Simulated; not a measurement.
# Timings for CH3SSn: HF and r²SCAN

CH3SSn (SMILES [H+].[H][S+]=[C-][SnH-2]) has 6 atoms, and is taken here with a charge of −1 and with spin multiplicity 1. A run at the r²SCAN-D4/def2-SVPD level (103 basis functions) finished in 1.8 s, on 2 threads of an Arm Neoverse V1. Every run below took under ten seconds.

Neighbour distances: Sn–C 2.00 Å, C–S 1.61 Å, Sn–H 1.82 Å, S–H 1.37 Å. No bond of normal length joins CH2SSn and H, which come within 2.17 Å. Single points, run with an electronic-structure code. Hardware for each run: 2 threads of an Arm Neoverse V1.
- r²SCAN-D4 (def2-SVPD, 103 functions; no search from other starts; core potential): 1.8 s; energy −652.13725 hartree
- HF (STO-3G, 44 functions): 0.34 s; energy −6395.06664 hartree

No cost ratio is given, since the runs differ in settings.

The r²SCAN-D4/def2-SVPD run was launched with `dft run input.yaml --threads 2 --pin off --max-ram 4350MiB --events-out events.jsonl --progress --plain --runs-dir runs`.

Each time is the wall time of a single run on a shared host, where other jobs can slow it. The times of the program are those of a development build of December 2026. Unless noted, its times include a search for a lower state from other starts. Results belong to these settings; their convergence is not shown here.
